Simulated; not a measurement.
# How long does CCSD(T) take for CH4AlB?

CH4AlB has 7 atoms, and is taken here as neutral and with spin multiplicity 1. A run at the CCSD(T)/def2-TZVPP level (160 basis functions) needed 11 s, on 2 threads of an Arm Neoverse V2.

Neighbour distances include: Al–C 1.80 Å, Al–B 2.13 Å, B–C 1.46 Å, Al–H 1.57 to 1.78 Å. Single points, computed with an electronic-structure code. Settings: def2-TZVPP (160 functions). Each run used 2 threads of an Arm Neoverse V2.
- PBE-D4: 1.2 s; energy −307.53085 hartree
- r²SCAN-D4: 2.9 s; energy −307.69671 hartree
- B3LYP-D4: 1.8 s; energy −307.80472 hartree
- PBE0-D4: 1.8 s; energy −307.56575 hartree, HOMO–LUMO gap 6.16 eV
- ωB97M-V: 5.5 s; energy −307.70987 hartree
- CCSD(T) (7 frozen orbitals): 11 s; energy −307.16682 hartree, correlation energy −0.39921 hartree

On like hardware and at like settings, r²SCAN-D4 took about 2.4 times as long as PBE-D4, ωB97M-V about 4.6 times and CCSD(T) about 9.2 times.

The CCSD(T) run was launched with `dft run in.yaml --threads 2 --pin off --events-out ev --progress --plain --max-ram 4352MiB`.

Each time is the wall time of a single run on a host shared with other jobs, which makes it rough. The times of the program are those of a development build of December 2026. Unless noted, its times include a search for a lower state from other starts. Results belong to these settings; their convergence is not shown here.
